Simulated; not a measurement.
# C3H3FLiNa: results and run times by method

C3H3FLiNa has 9 atoms, and is taken here as neutral and with spin multiplicity 1. A run at the r²SCAN-D4/def2-SVP level (95 basis functions) took 1.6 s, on 2 threads of an Arm Neoverse V2. Every run below took under ten seconds.

Neighbour distances include: Na–F 1.90 Å, Na–C 2.22 to 2.66 Å, Na–Li 2.76 Å, C–C 1.37 to 1.46 Å. No bond of normal length joins C3HFLiNa, H and H, which come within 0.80 Å. Single points, run with an electronic-structure code. Hardware for each run: 2 threads of an Arm Neoverse V2.

| Method | Basis | Energy (hartree) | Wall time | Notes |
| --- | --- | --- | --- | --- |
| r²SCAN-D4 | def2-SVP (95 functions) | −385.35249 | 1.6 s | no search from other starts |
| HF | STO-3G (37 functions) | −379.10624 | 0.12 s |  |

No ratio is drawn from the two times, since the runs differ in settings.

The r²SCAN-D4/def2-SVP run was launched with `dft run input.yaml --threads 2 --pin off --max-ram 4350MiB --events-out events.jsonl --progress --plain --runs-dir runs`.

Times are wall-clock times, each measured once on a host shared with other jobs, which makes it rough. The program was a development build of December 2026, and later builds may differ in speed. Unless noted, its times include a search for a lower state from other starts. The results hold for the settings shown, and need not be converged.
